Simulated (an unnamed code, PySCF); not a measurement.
What LDA and CCSD(T) cost for C3H8N

C3H8N (SMILES [CH2]N(C)C) has 12 atoms, and is taken here as neutral and with spin multiplicity 2. A run at the CCSD(T)/def2-TZVPP level (236 basis functions) took 13 min in the unnamed code, on 4 threads of an Arm Neoverse V2.

Neighbour distances: C–N 1.37 to 1.44 Å, C–H 1.08 to 1.10 Å. Single points, run with the unnamed code. Settings: unrestricted. Each one ran with 4 threads of an Arm Neoverse V2.

Method      Basis                       Energy (hartree)  Correlation energy (hartree)  Dipole (D)  Wall time  Notes
LDA         def2-TZVPP (236 functions)  −172.29467        –                             –           1.1 s
revPBE-D4   def2-TZVPP (236 functions)  −173.85458        –                             –           2.2 s
B97M-V      def2-TZVPP (236 functions)  −173.87176        –                             –           8.5 s
r²SCAN-D4   def2-TZVPP (236 functions)  −173.77737        –                             1.17        4.8 s      also forces
HSE06-D4    def2-TZVPP (236 functions)  −173.66486        –                             –           3.4 s
PBE0-D4     def2-TZVPP (236 functions)  −173.67591        –                             –           3.1 s
r²SCAN0-D4  def2-TZVPP (236 functions)  −173.76155        –                             –           5.5 s
PBE-QIDH    def2-TZVPP (236 functions)  −173.64338        –                             –           4.7 s      4 frozen orbitals
MP2         def2-QZVPP (468 functions)  −173.48849        −0.76403                      –           19 s       4 frozen orbitals
RPA@PBE     def2-TZVPP (236 functions)  −173.88807        −1.21486                      –           4.3 s      4 frozen orbitals
CCSD(T)     def2-TZVPP (236 functions)  −173.50741        −0.79158                      –           13 min     4 frozen orbitals

No ratio to LDA/def2-TZVPP is drawn for the higher levels, because of different settings or searches for a lower state.

Another geometry was used too. Neighbour distances: C–N 1.38 to 1.44 Å, C–H 1.09 to 1.11 Å. Single points, run with PySCF 2.14.0 (with in-house routines). Settings: def2-TZVP (172 functions); unrestricted; density fitting. Each one ran with 1 thread of an Arm Neoverse V1.

Method        Energy (hartree)  Dipole (D)
LDA           −172.29963        1.41
M06-L         −173.84825        1.29
B3LYP-D3(BJ)  −173.90223        1.26

The CCSD(T)/def2-TZVPP run was launched with:
    dft run in.yaml --threads 4 --pin off --events-out ev --progress --plain --max-ram 10444MiB

Times are wall-clock times, each measured once on a host shared with other jobs, which makes it rough. The times of the unnamed code are those of a development build of December 2026. Unless noted, its times include a search for a lower state from other starts. Results belong to these settings; their convergence is not shown here.
